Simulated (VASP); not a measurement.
# K2MoSO3 at 2 levels of theory: results, times and hardware

The system is a crystal of composition K2MoSO3. A run at the r²SCAN level (14 atoms, 4×4×3 k mesh) needed 26 min in VASP, with 1 MPI rank on an Intel Xeon Platinum 8488C (Sapphire Rapids).

Cell: 14 atoms, space group C2/m, edges of 7.239, 7.239 and 7.866 Å, angles of 107.8°, 107.8° and 51.1°, 21.57 Å³ per atom. Single points with forces, stress and field gradients, run with VASP 6.6.1. Settings: plane waves to 520 eV with PAW (K_sv, Mo_sv, O, S); a 4×4×3 k mesh; no spin polarisation. Each run used 1 MPI rank on an Intel Xeon Platinum 8488C (Sapphire Rapids).

| Method | Gap (eV) | Pressure (GPa) | Largest force (eV/Å) | Wall time |
| --- | --- | --- | --- | --- |
| PBE | 2.87 | −1.6 | 0.842 | 18 min |
| r²SCAN | 3.16 | −3.6 | 1.224 | 26 min |

No cost ratio is given, since the runs differ in settings. From PBE to r²SCAN the gap goes from 2.87 to 3.16 eV. The forces show that the atoms are well away from equilibrium. The time of r²SCAN includes a first step with PBE, which took 5.6 min. A busy host probably lengthened the runs of PBE and r²SCAN.

Each step of the r²SCAN run was launched with `mpirun -np 1 vasp_std > vasp.out`.

Each time is the wall time of a single run on a host shared with other jobs, which makes it rough. Gaps are read on the k mesh, which can miss the band edges. Results belong to these settings; their convergence is not shown here.
